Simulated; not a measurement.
C2H2SiSn at 2 levels of theory: results, times and hardware

C2H2SiSn (SMILES [SiH]#C[C]#[SnH]) has 6 atoms, and is taken here as neutral and with spin multiplicity 1. A run at the r²SCAN-D4/def2-SVP level (82 basis functions) needed 1.3 s, on 2 threads of an Arm Neoverse V1. Every run below took under ten seconds.

Neighbour distances include: Sn–C 2.14 Å, Si–C 1.84 Å, C–C 1.23 Å, Sn–H 1.83 Å. Single points, run with an electronic-structure code. Each run used 2 threads of an Arm Neoverse V1.

Method     Basis                    Energy (hartree)  Wall time  Notes
r²SCAN-D4  def2-SVP (82 functions)  −580.91515        1.3 s      no search from other starts; core potential
HF         STO-3G (48 functions)    −6324.70189       0.36 s

No cost ratio is given, since the runs differ in settings.

The r²SCAN-D4/def2-SVP run was launched with:
    dft run input.yaml --threads 2 --pin off --max-ram 4350MiB --events-out events.jsonl --progress --plain --runs-dir runs

Each time is the wall time of a single run on a shared host, where other jobs can slow it. The program was a development build of December 2026, and later builds may differ in speed. Unless noted, its times include a search for a lower state from other starts. The results hold for the settings shown, and need not be converged.
